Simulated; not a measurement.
# The cost of calculations on C3H3GaS

C3H3GaS has 8 atoms, and is taken here as neutral and with spin multiplicity 1. A run at the r²SCAN-D4/def2-SVP level (107 basis functions) finished in 2.0 s, on 2 threads of an Arm Neoverse V2.

Neighbour distances: Ga–C 2.13 Å, C–S 1.64 Å, C–C 1.23 to 1.39 Å, C–H 1.09 Å. No bond of normal length joins C3HGaS, H and H, which come within 0.81 Å. Single points, run with an electronic-structure code. Each one ran with 2 threads of an Arm Neoverse V2.

| Method | Basis | Energy (hartree) | Wall time | Notes |
| --- | --- | --- | --- | --- |
| r²SCAN-D4 | def2-SVP (107 functions) | −2438.47398 | 2.0 s | no search from other starts |
| HF | STO-3G (45 functions) | −2407.75663 | 1.4 s |  |

No cost ratio is given, since the runs differ in settings.

The r²SCAN-D4/def2-SVP run was launched with `dft run input.yaml --threads 2 --pin off --max-ram 4350MiB --events-out events.jsonl --progress --plain --runs-dir runs`.

Times are wall-clock times, each measured once on a shared host, where other jobs can slow it. The times of the program are those of a development build of December 2026. Unless noted, its times include a search for a lower state from other starts. Results belong to these settings; their convergence is not shown here.
